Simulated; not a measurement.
# How long does CCSD(T) take for CH3F2InSe?

CH3F2InSe (SMILES F[CH2][In]([F])[SeH]) has 8 atoms, and is taken here as neutral and with spin multiplicity 1. A run at the CCSD(T)/def2-SVP level (115 basis functions) took 29 s, on 2 threads of an Arm Neoverse V1.

Neighbour distances include: In–Se 2.50 Å, In–F 1.97 Å, In–C 2.18 Å, C–F 1.37 Å. Single points, run with an electronic-structure code. Settings: core potential. Each one ran with 2 threads of an Arm Neoverse V1.

| Method | Basis | Energy (hartree) | Correlation energy (hartree) | Wall time | Notes |
| --- | --- | --- | --- | --- | --- |
| MP2 | def2-TZVPP (233 functions) | −2828.92655 | −1.22486 | 10 s | 16 frozen orbitals |
| CCSD(T) | def2-SVP (115 functions) | −2827.97115 | −0.87622 | 29 s | 16 frozen orbitals |

No ratio is drawn from the two times, since the runs differ in settings.

Another geometry was used too. Neighbour distances include: In–Se 2.54 Å, In–F 1.99 Å, In–C 2.28 Å, C–F 1.37 Å. Single point, run with an electronic-structure code. Settings: def2-SVP (115 functions); no search from other starts; core potential. r²SCAN-D4 took 2.8 s on 2 threads of an Arm Neoverse V1. Result: energy −2830.79654 hartree, HOMO–LUMO gap 4.01 eV.

The CCSD(T)/def2-SVP run was launched with `dft run input.yaml --threads 2 --pin off --max-ram 5220MiB --events-out events.jsonl --progress --plain --runs-dir runs`.

Times are wall-clock times, each measured once on a host shared with other jobs, which makes it rough. The program was a development build of December 2026, and later builds may differ in speed. Unless noted, its times include a search for a lower state from other starts. The results hold for the settings shown, and need not be converged.
